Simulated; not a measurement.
How long does r²SCAN take for Sn8NO15?

The system is a supercell of composition Sn8NO15. A run at the r²SCAN level (24 atoms, 4×4×4 k mesh) took 2.1 min, on 4 threads of an Arm Neoverse V2. Every run below took under five minutes.

Starting cell: 24 atoms, edges of 7.420 Å, angles of 100.6°, 100.6° and 129.1°, 11.92 Å³ per atom. Relaxation of the atoms, computed with an electronic-structure code. Further output: populations and field gradients. Settings: plane waves to 420 eV with PAW; a 4×4×4 k mesh; spin-polarised. PBE took 2.6 min on 4 threads of an Arm Neoverse V2. Result: gap 0.92 eV, net moment 1.00 μB.

Cell: 24 atoms, edges of 7.420 Å, angles of 100.6°, 100.6° and 129.1°, 11.92 Å³ per atom. Its atoms' positions may differ from those above. Single point with forces, stress, populations and field gradients, computed with an electronic-structure code. Settings: plane waves to 500 eV with PAW; a 4×4×4 k mesh; spin-polarised. r²SCAN took 2.1 min on 4 threads of an Arm Neoverse V2. Result: gap 1.79 eV, pressure 5.1 GPa, largest force 0.213 eV/Å, net moment 1.00 μB.

The r²SCAN run was launched with:
    dft run input.yaml --threads 4 --pin off --max-ram 8192MiB --backend cpu --events-out ev --progress --plain --runs-dir out

Each time is the wall time of a single run on a host shared with other jobs, which makes it rough. The program was a development build of December 2026, and later builds may differ in speed. With spin, its times can include a search for a lower state. Gaps lie between the cell's highest filled and lowest empty level on the k mesh. The results hold for the settings shown, and need not be converged.
